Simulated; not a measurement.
# C6H7FS: results and run times by method

C6H7FS (SMILES FC1=C(S)CCC=C1) has 15 atoms, and is taken here as neutral and with spin multiplicity 1. A run at the CCSD(T)/def2-SVP level (151 basis functions) took 3.1 min, on 2 threads of an AMD EPYC (Zen 3).

Neighbour distances include: C–S 1.76 Å, C–F 1.34 Å, C–C 1.34 to 1.53 Å, S–H 1.35 Å. Single points, run with an electronic-structure code. Each run used 2 threads of an AMD EPYC (Zen 3).

| Method | Basis | Energy (hartree) | Correlation energy (hartree) | Wall time | Notes |
| --- | --- | --- | --- | --- | --- |
| MP2 | def2-TZVPP (357 functions) | −729.74063 | −1.38879 | 71 s | 12 frozen orbitals |
| CCSD(T) | def2-SVP (151 functions) | −729.05385 | −1.21832 | 3.1 min | 12 frozen orbitals |

No cost ratio is given, since the runs differ in settings.

Another geometry was used too. Neighbour distances include: C–S 1.76 Å, C–F 1.35 Å, C–C 1.33 to 1.53 Å, S–H 1.33 Å. Single point, run with an electronic-structure code. Settings: def2-SVP (151 functions); no search from other starts. r²SCAN-D4 took 14 s on 2 threads of an AMD EPYC (Zen 3). Result: energy −730.27370 hartree, HOMO–LUMO gap 3.27 eV.

The CCSD(T)/def2-SVP run was launched with `dft run input.yaml --threads 2 --pin off --max-ram 5220MiB --events-out events.jsonl --progress --plain --runs-dir runs`.

Times are wall-clock times, each measured once on a host shared with other jobs, which makes it rough. The times of the program are those of a development build of December 2026. Unless noted, its times include a search for a lower state from other starts. Results belong to these settings; their convergence is not shown here.
